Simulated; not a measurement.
# InNH2O: results and run times by method

InNH2O (SMILES [NH2+]1[O+]=[In-2]1) has 5 atoms, and is taken here as neutral and with spin multiplicity 1. A run at the CCSD(T)/def2-TZVPP level (140 basis functions) took 64 s, on 1 thread of an Intel Xeon at 2.5 GHz (Skylake/Cascade Lake). Every run below took under five minutes.

Neighbour distances: In–O 2.13 Å, In–N 2.44 Å, N–O 1.43 Å, N–H 1.03 Å. Single points, run with an electronic-structure code. Settings: core potential. Each one ran with 1 thread of an Intel Xeon at 2.5 GHz (Skylake/Cascade Lake).

| Method | Basis | Energy (hartree) | Correlation energy (hartree) | HOMO–LUMO gap (eV) | Dipole (D) | Wall time | Notes |
| --- | --- | --- | --- | --- | --- | --- | --- |
| PBE0 | def2-TZVPD (151 functions) | −321.20750 | – | 4.94 | 1.60 | 9.6 s | also forces |
| CCSD(T) | def2-TZVPP (140 functions) | −320.46737 | −0.75679 | – | – | 64 s | 6 frozen orbitals |

No ratio is drawn from the two times, since the runs differ in settings.

Another geometry was used too. Neighbour distances: In–O 2.13 Å, In–N 2.48 Å, N–O 1.45 Å, N–H 1.02 Å. Single point, computed with an electronic-structure code. Settings: def2-SVP (64 functions); no search from other starts; core potential. r²SCAN-D4 took 2.8 s on 1 thread of an Intel Xeon at 2.5 GHz (Skylake/Cascade Lake). Result: energy −321.18376 hartree, HOMO–LUMO gap 3.36 eV.

The CCSD(T)/def2-TZVPP run was launched with `dft run input.yaml --threads 1 --pin off --max-ram 2610MiB --events-out events.jsonl --progress --plain --runs-dir runs`.

Times are wall-clock times, each measured once on a shared host, where other jobs can slow it. The times of the program are those of a development build of December 2026. Unless noted, its times include a search for a lower state from other starts. Results belong to these settings; their convergence is not shown here.
